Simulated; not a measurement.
# The cost of calculations on C2H3AlFNO

C2H3AlFNO (SMILES [CH3][Al]([F])[N]=C=O) has 9 atoms, and is taken here as neutral and with spin multiplicity 1. A run at the CCSD(T)/def2-TZVPP level (239 basis functions) finished in 55 s, on 4 threads of an Intel Xeon Platinum 8581C (Emerald Rapids). Every run below took under a minute.

Neighbour distances include: Al–F 1.65 Å, Al–N 1.76 Å, Al–C 1.93 Å, C–O 1.17 Å. Single points, run with an electronic-structure code. Each one ran with 4 threads of an Intel Xeon Platinum 8581C (Emerald Rapids).

| Method | Basis | Energy (hartree) | Correlation energy (hartree) | HOMO–LUMO gap (eV) | Dipole (D) | Wall time | Notes |
| --- | --- | --- | --- | --- | --- | --- | --- |
| LDA | def2-TZVPP (239 functions) | −547.18419 | – | 5.70 | – | 0.65 s |  |
| BLYP-D4 | def2-TZVPP (239 functions) | −550.52588 | – | 5.71 | – | 0.90 s |  |
| B97M-V | def2-TZVPP (239 functions) | −550.44039 | – | 6.31 | – | 2.9 s |  |
| r²SCAN-D4 | def2-TZVPP (239 functions) | −550.38783 | – | 6.43 | 2.61 | 1.9 s | also forces |
| HSE06-D4 | def2-TZVPP (239 functions) | −550.09705 | – | 7.21 | – | 1.6 s |  |
| LC-ωPBE | def2-TZVPP (239 functions) | −550.28195 | – | 12.77 | – | 1.4 s |  |
| PBE0-D4 | def2-TZVPP (239 functions) | −550.11761 | – | 7.98 | – | 1.5 s |  |
| B2PLYP | def2-TZVPP (239 functions) | −550.24379 | – | – | – | 2.8 s | 10 frozen orbitals |
| MP2 | def2-QZVPP (445 functions) | −549.62060 | −1.14334 | – | – | 16 s | 10 frozen orbitals |
| RPA@PBE | def2-TZVPP (239 functions) | −550.02318 | −1.63684 | – | – | 2.5 s | 10 frozen orbitals |
| CCSD(T) | def2-TZVPP (239 functions) | −549.57215 | −1.11612 | – | – | 55 s | 10 frozen orbitals |

At the same numerical settings on the same kind of machine, B2PLYP/def2-TZVPP took about as long as B97M-V/def2-TZVPP, RPA@PBE/def2-TZVPP about 0.86 times as long and CCSD(T)/def2-TZVPP about 19 times as long. A ratio under one can come from fewer iterations or a quieter host. No ratio to B97M-V/def2-TZVPP is drawn for MP2/def2-QZVPP, since the runs differ in settings.

The CCSD(T)/def2-TZVPP run was launched with `dft run in.yaml --threads 4 --pin off --events-out ev --progress --plain --max-ram 10444MiB`.

Each time is the wall time of a single run on a host shared with other jobs, which makes it rough. The times of the program are those of a development build of December 2026. Unless noted, its times include a search for a lower state from other starts. The results hold for the settings shown, and need not be converged.
